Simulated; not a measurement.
# The cost of calculations on LiGeSi2H4F

LiGeSi2H4F has 9 atoms, and is taken here as neutral and with spin multiplicity 1. A run at the r²SCAN-D4/def2-SVP level (111 basis functions) took 9.0 s, on 2 threads of an AMD EPYC (Zen 3). Every run below took under ten seconds.

Neighbour distances include: Ge–Si 2.28 to 2.42 Å, Li–Ge 2.86 Å, Si–F 1.67 Å, Li–Si 2.59 to 2.74 Å. Single points, computed with an electronic-structure code. Each one ran with 2 threads of an AMD EPYC (Zen 3).

| Method | Basis | Energy (hartree) | Wall time | Notes |
| --- | --- | --- | --- | --- |
| r²SCAN-D4 | def2-SVP (111 functions) | −2765.03973 | 9.0 s | no search from other starts |
| HF | STO-3G (50 functions) | −2730.55408 | 2.1 s |  |

No ratio is drawn from the two times, since the runs differ in settings.

The r²SCAN-D4/def2-SVP run was launched with `dft run input.yaml --threads 2 --pin off --max-ram 4350MiB --events-out events.jsonl --progress --plain --runs-dir runs`.

Each time is the wall time of a single run on a shared host, where other jobs can slow it. The program was a development build of December 2026, and later builds may differ in speed. Unless noted, its times include a search for a lower state from other starts. The results hold for the settings shown, and need not be converged.
